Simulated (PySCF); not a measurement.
# C6H11P: results and run times by method

C6H11P (SMILES C1CP2CCC1C2) has 18 atoms, and is taken here as neutral and with spin multiplicity 1. An NMR calculation at the PBE0/pcSseg-1 level (181 basis functions) needed 25 s in PySCF, on 1 thread of an Arm Neoverse V1. Every run below took under a minute.

Neighbour distances: C–P 1.86 to 1.87 Å, C–C 1.52 to 1.54 Å, C–H 1.09 Å. NMR calculations, computed with PySCF 2.14.0 (with in-house routines). Settings: density fitting.
- BLYP (cc-pVDZ, 157 functions): 24 s on 1 thread of an Arm Neoverse V2; mean C shielding 155.4 ppm, mean H shielding 30.20 ppm, HOMO–LUMO gap 5.73 eV
- CAM-B3LYP (def2-SVPD, 232 functions): 36 s on 1 thread of an Arm Neoverse V2; mean C shielding 162.5 ppm, mean H shielding 30.42 ppm, HOMO–LUMO gap 9.19 eV
- PBE0 (pcSseg-1, 181 functions; also field gradients): 25 s on 1 thread of an Arm Neoverse V1; mean C shielding 153.2 ppm, mean H shielding 30.25 ppm, HOMO–LUMO gap 7.64 eV

No ratio to BLYP/cc-pVDZ is drawn for CAM-B3LYP/def2-SVPD or PBE0/pcSseg-1, since the runs differ in hardware or settings.

Each time is the wall time of a single run on a shared host, where other jobs can slow it. Results belong to these settings; their convergence is not shown here.
